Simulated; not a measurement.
# ZrSiH8O8: results and run times by method

ZrSiH8O8 has 18 atoms, and is taken here as neutral and with spin multiplicity 1. A run at the CCSD(T)/def2-TZVPP level took 43 s, on one NVIDIA H100 GPU and 4 threads of an AMD EPYC 7R13 (Zen 3). Every run below took under a minute.

Neighbour distances: Zr–Si 3.36 Å, Zr–O 1.93 to 2.39 Å, Si–O 1.65 Å, O–H 0.96 to 0.98 Å. The geometry comes from a search for a transition state. Single points, computed with an electronic-structure code. Settings: def2-TZVPP; core potential. Hardware for each run: one NVIDIA H100 GPU and 4 threads of an AMD EPYC 7R13 (Zen 3).

| Method | Energy (hartree) | Dipole (D) | Wall time | Notes |
| --- | --- | --- | --- | --- |
| PBE-D4 | −943.21785 | 2.42 | 2.9 s | also forces |
| r²SCAN-D4 | −943.69710 | 2.44 | 3.4 s | also forces |
| B3LYP-D4 | −944.04198 | 2.47 | 3.2 s | also forces |
| PBE0-D4 | −943.20915 | 2.47 | 3.7 s | also forces |
| ωB97M-V | −943.70924 | 2.48 | 5.8 s | also forces |
| B2PLYP | −943.40204 | – | 5.0 s |  |
| MP2 | −942.27100 | – | 3.2 s |  |
| CCSD(T) | −942.36939 | – | 43 s |  |

No ratio to PBE-D4 is drawn for the higher levels, because of different settings or a GPU on a shared host.

Times are wall-clock times, each measured once on a shared host, where other jobs can slow it. Other jobs may have used the GPU too. The program was a development build of December 2026, and later builds may differ in speed. Unless noted, its times include a search for a lower state from other starts. Results belong to these settings; their convergence is not shown here.
